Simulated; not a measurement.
# Timings for C2H2OS: PBE, CCSD(T) and more

C2H2OS has 6 atoms, and is taken here as neutral and with spin multiplicity 1. A run at the CCSD(T)/def2-TZVPP level (163 basis functions) finished in 38 s, on 2 threads of an Arm Neoverse V1. Every run below took under a minute.

Neighbour distances: S–O 1.77 Å, C–O 1.31 to 1.45 Å, C–C 1.52 Å, C–H 1.08 Å. Single points, computed with an electronic-structure code. Settings: def2-TZVPP (163 functions). Each one ran with 2 threads of an Arm Neoverse V1.
- PBE-D4: 1.8 s; energy −550.31886 hartree
- r²SCAN-D4: 4.1 s; energy −550.54135 hartree
- B3LYP-D4: 2.4 s; energy −550.68098 hartree
- PBE0-D4: 2.5 s; energy −550.34110 hartree, HOMO–LUMO gap 3.83 eV
- ωB97M-V: 8.5 s; energy −550.58550 hartree
- CCSD(T) (8 frozen orbitals): 38 s; energy −549.88153 hartree, correlation energy −0.76002 hartree

At the same numerical settings on the same kind of machine, r²SCAN-D4 took about 2.3 times as long as PBE-D4, ωB97M-V about 4.7 times and CCSD(T) about 21 times.

The CCSD(T) run was launched with `dft run in.yaml --threads 2 --pin off --events-out ev --progress --plain --max-ram 4352MiB`.

Times are wall-clock times, each measured once on a shared host, where other jobs can slow it. The program was a development build of December 2026, and later builds may differ in speed. Unless noted, its times include a search for a lower state from other starts. Results belong to these settings; their convergence is not shown here.
